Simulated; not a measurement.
# Timings for C5H5FN: r²SCAN, CCSD(T) and more

C5H5FN (SMILES Fc1ccc[nH+]c1) has 12 atoms, and is taken here with a charge of +1 and with spin multiplicity 1. A run at the CCSD(T)/def2-SVP level (123 basis functions) needed 30 s, on 2 threads of an Intel Xeon at 2.7 GHz. Every run below took under a minute.

Neighbour distances include: C–F 1.31 Å, C–N 1.35 Å, C–C 1.39 to 1.40 Å, N–H 1.02 Å. Single points, run with an electronic-structure code. Each one ran with 2 threads of an Intel Xeon at 2.7 GHz.
- MP2 (def2-TZVPP, 287 functions; 7 frozen orbitals): 14 s; energy −347.25009 hartree, correlation energy −1.21148 hartree
- CCSD(T) (def2-SVP, 123 functions; 7 frozen orbitals): 30 s; energy −346.69496 hartree, correlation energy −1.05566 hartree

No ratio is drawn from the two times, since the runs differ in settings.

Another geometry was used too. Neighbour distances include: C–F 1.31 Å, C–N 1.33 to 1.34 Å, C–C 1.38 to 1.39 Å, N–H 1.02 Å. Single point, run with an electronic-structure code. Settings: def2-SVP (123 functions); no search from other starts. r²SCAN-D4 took 1.8 s on 2 threads of an Intel Xeon at 2.7 GHz. Result: energy −347.43664 hartree.

The CCSD(T)/def2-SVP run was launched with `dft run input.yaml --threads 2 --pin off --max-ram 4350MiB --events-out events.jsonl --progress --plain --runs-dir runs`.

Each time is the wall time of a single run on a host shared with other jobs, which makes it rough. The program was a development build of December 2026, and later builds may differ in speed. Unless noted, its times include a search for a lower state from other starts. Results belong to these settings; their convergence is not shown here.
